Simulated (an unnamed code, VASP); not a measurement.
# Ag8InGa7S16: results and run times by method

The system is a periodic cell of composition Ag8InGa7S16. A run at the HSE06 level (64 atoms, 1×1×1 shifted k mesh) took 45 s in the unnamed code, on one NVIDIA GB300 GPU and 8 threads of an Arm Neoverse V2.

Cell: 64 atoms, edges of 11.335, 11.345 and 10.600 Å, angles of 90°, 21.30 Å³ per atom. Single point with forces, populations and analysis of states, computed with the unnamed code. Settings: plane waves to 420 eV with PAW; a 1×1×1 shifted k mesh; no spin polarisation; symmetry off. HSE06 took 45 s on one NVIDIA GB300 GPU and 8 threads of an Arm Neoverse V2. Result: gap 2.98 eV, largest force 0.420 eV/Å.

The cell is the same as above. Single point with forces, stress and fields on a grid, run with VASP 6.6.1. Settings: plane waves to 500 eV with PAW (Ag, Ga_d, In_d, S); a 1×1×1 shifted k mesh; no spin polarisation; symmetry off. PBEsol result: gap 1.80 eV, pressure −0.1 GPa, largest force 0.026 eV/Å.

The HSE06 run was launched with `dft run in.yaml --threads 8 --pin off --max-ram 118750MiB --runs-dir r --events-out ev --progress --plain --backend cuda --devices 0,`.

Each time is the wall time of a single run on a host shared with other jobs, which makes it rough. Other jobs may have used the GPU too. The times of the unnamed code are those of a development build of December 2026. Gaps are read on the k mesh, which can miss the band edges. Results belong to these settings; their convergence is not shown here.
